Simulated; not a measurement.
# BSi2SbH6: results and run times by method

BSi2SbH6 (SMILES [SiH2]=[Sb+]1[BH2-][SiH2]1) has 10 atoms, and is taken here as neutral and with spin multiplicity 1. A run at the r²SCAN-D4/def2-SVP level (106 basis functions) finished in 1.3 s, on 2 threads of an Intel Xeon 6975P-C (Granite Rapids).

Neighbour distances include: Si–Sb 2.39 to 2.82 Å, B–Sb 2.57 Å, B–Si 1.90 Å, Si–H 1.46 to 1.47 Å. Single points, computed with an electronic-structure code. Each one ran with 2 threads of an Intel Xeon 6975P-C (Granite Rapids).

| Method | Basis | Energy (hartree) | HOMO–LUMO gap (eV) | Wall time | Notes |
| --- | --- | --- | --- | --- | --- |
| r²SCAN-D4 | def2-SVP (106 functions) | −847.45643 | 2.42 | 1.3 s | no search from other starts; core potential |
| HF | STO-3G (56 functions) | −6850.36609 | – | 0.34 s |  |

No ratio is drawn from the two times, since the runs differ in settings.

The r²SCAN-D4/def2-SVP run was launched with `dft run input.yaml --threads 2 --pin off --max-ram 4350MiB --events-out events.jsonl --progress --plain --runs-dir runs`.

Times are wall-clock times, each measured once on a host shared with other jobs, which makes it rough. The program was a development build of December 2026, and later builds may differ in speed. Unless noted, its times include a search for a lower state from other starts. The results hold for the settings shown, and need not be converged.
